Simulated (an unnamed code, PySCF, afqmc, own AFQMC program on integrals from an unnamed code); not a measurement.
# CH3N at 17 levels of theory: results, times and hardware

CH3N (SMILES C[N]) has 5 atoms, and is taken here as neutral and with spin multiplicity 3, which need not be its ground state. A run at the CCSDT(Q)/def2-SVP level (43 basis functions) needed 7.5 s in the unnamed code, on one NVIDIA H100 GPU and 1 thread of an AMD EPYC 7R13 (Zen 3).

Neighbour distances: C–N 1.35 Å, C–H 1.10 Å. Single points, computed with the unnamed code. Settings: STO-3G (13 functions); unrestricted. Hardware for each run: 1 thread of an Arm Neoverse V1.

| Method | Energy (hartree) | Correlation energy (hartree) | Wall time | Notes |
| --- | --- | --- | --- | --- |
| PBE | −93.21987 | – | 1.1 s |  |
| revPBE | −93.32687 | – | 1.1 s |  |
| r²SCAN | −93.30670 | – | 2.7 s |  |
| HF | −92.83911 | – | 0.08 s |  |
| B3LYP | −93.34590 | – | 1.1 s |  |
| PBE0 | −93.25046 | – | 1.1 s |  |
| ωB97M-V | −93.32888 | – | 15 s |  |
| B2PLYP | −93.19846 | – | 1.2 s | 2 frozen orbitals |
| MP2 | −92.90178 | −0.06267 | 0.08 s | 2 frozen orbitals |
| RPA@PBE | −92.98468 | −0.15809 | 1.3 s | 2 frozen orbitals |
| CCSD(T) | −92.92736 | −0.08825 | 0.14 s | 2 frozen orbitals |
| CCSDT | −92.92755 | −0.08844 | 0.48 s | 2 frozen orbitals |
| CCSDT(Q) | −92.92759 | −0.08848 | 0.68 s | 2 frozen orbitals |
| CCSDTQ | −92.92759 | −0.08849 | 21 s | 2 frozen orbitals |
| full CI | −92.92758 | – | 0.91 s | 2 frozen orbitals |

No ratio to PBE is drawn for the higher levels, because of different settings or searches for a lower state. CCSDTQ lies 0.23 millihartree below CCSD(T).

Another geometry was used too. Neighbour distances: C–N 1.40 Å, C–H 1.11 Å. Single point, run with afqmc (an in-house AFQMC program). Settings: def2-SVP (43 functions); unrestricted; 12 correlated electrons; integrals made beforehand. AFQMC/HF (phaseless, with the HF trial state; statistical error 0.63 millihartree) result: energy −94.21365 hartree.

Neighbour distances: C–N 1.35 Å, C–H 1.10 Å. Single points, run with PySCF 2.14.0. Settings: STO-6G (13 functions); unrestricted. Each run used 1 thread of an Arm Neoverse V1.

| Method | Energy (hartree) | Correlation energy (hartree) | Dipole (D) | Notes |
| --- | --- | --- | --- | --- |
| PBE | −94.13641 | – | 1.80 |  |
| r²SCAN | −94.22535 | – | 1.80 |  |
| B3LYP | −94.26428 | – | 1.78 |  |
| B2PLYP | −94.11332 | – | – | 2 frozen orbitals |
| MP2 | −93.81022 | −0.06361 | – | 2 frozen orbitals |
| CISD | −93.83268 | −0.08607 | – | 2 frozen orbitals |
| CCSD(T) | −93.83625 | −0.08964 | – | 2 frozen orbitals |
| CCSDT | −93.83644 | −0.08983 | – | 2 frozen orbitals |

CCSDT lies 0.19 millihartree below CCSD(T).

Neighbour distances: C–N 1.40 Å, C–H 1.11 Å. Single points, computed with the unnamed code. Settings: unrestricted.

| Method | Basis | Energy (hartree) | Correlation energy (hartree) | Wall time | Hardware | Notes |
| --- | --- | --- | --- | --- | --- | --- |
| PBE | def2-TZVP (80 functions) | −94.45926 | – | 0.91 s | 1 thread, AMD EPYC 7R13 (Zen 3) |  |
| CCSD(T) | def2-TZVPP (104 functions) | −94.38953 | −0.34991 | 1.9 s | 1 × NVIDIA H100 + 1 thread, AMD EPYC 7R13 (Zen 3) | 2 frozen orbitals |
| CCSDT(Q) | def2-SVP (43 functions) | −94.21330 | −0.28421 | 7.5 s | 1 × NVIDIA H100 + 1 thread, AMD EPYC 7R13 (Zen 3) | 2 frozen orbitals |

No ratio to PBE/def2-TZVP is drawn for CCSD(T)/def2-TZVPP or CCSDT(Q)/def2-SVP, since the runs differ in hardware and settings.

The CCSDT(Q)/def2-SVP run was launched with `dft run in.yaml --threads 1 --pin off --events-out ev --progress --plain --max-ram 16896MiB --backend cuda --devices 0, --max-vram 18GiB`.

Times are wall-clock times, each measured once on a host shared with other jobs, which makes it rough. Other jobs may have used the GPU too. The times of the unnamed code are those of a development build of December 2026. Unless noted, its times include a search for a lower state from other starts. The results hold for the settings shown, and need not be converged.
